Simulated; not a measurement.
CH4OSn: results and run times by method

CH4OSn has 7 atoms, and is taken here with a charge of +1 and with spin multiplicity 2. A run at the CCSD(T)/def2-QZVPP level (316 basis functions) needed 19 s, on one NVIDIA H100 GPU and 2 threads of an AMD EPYC 7R13 (Zen 3).

Neighbour distances: Sn–O 1.99 Å, Sn–C 2.19 Å, O–H 0.96 Å, C–H 1.09 Å. Single points, computed with an electronic-structure code. Settings: unrestricted; core potential.

Method     Basis                       Energy (hartree)  Correlation energy (hartree)  Wall time  Hardware                                            Notes
PBE-D4     def2-TZVPP (168 functions)  −329.66051        –                             4.1 s      2 threads, AMD EPYC 7R13 (Zen 3)
r²SCAN-D4  def2-TZVPP (168 functions)  −329.81178        –                             7.5 s      2 threads, AMD EPYC 7R13 (Zen 3)
B3LYP-D4   def2-TZVPP (168 functions)  −329.87628        –                             3.9 s      2 threads, AMD EPYC 7R13 (Zen 3)
PBE0-D4    def2-TZVPP (168 functions)  −329.66783        –                             3.5 s      2 threads, AMD EPYC 7R13 (Zen 3)
ωB97M-V    def2-TZVPP (168 functions)  −329.69045        –                             10 s       2 threads, AMD EPYC 7R13 (Zen 3)
B2PLYP     def2-TZVPP (168 functions)  −329.49682        –                             11 s       2 threads, AMD EPYC 7R13 (Zen 3)                    6 frozen orbitals
CCSD(T)    def2-TZVPP (168 functions)  −328.92859        −0.73593                      4.4 s      1 × NVIDIA H100 + 2 threads, AMD EPYC 7R13 (Zen 3)  6 frozen orbitals
CCSD(T)    def2-QZVPP (316 functions)  −329.15146        −0.95079                      19 s       1 × NVIDIA H100 + 2 threads, AMD EPYC 7R13 (Zen 3)  6 frozen orbitals

No ratio to PBE-D4/def2-TZVPP is drawn for the higher levels, because of different hardware or settings or searches for a lower state.

The CCSD(T)/def2-QZVPP run was launched with:
    dft run in.yaml --threads 2 --pin off --events-out ev --progress --plain --max-ram 22528MiB --backend cuda --devices 0, --max-vram 18GiB

Times are wall-clock times, each measured once on a host shared with other jobs, which makes it rough. Other jobs may have used the GPU too. The times of the program are those of a development build of December 2026. Unless noted, its times include a search for a lower state from other starts. The results hold for the settings shown, and need not be converged.
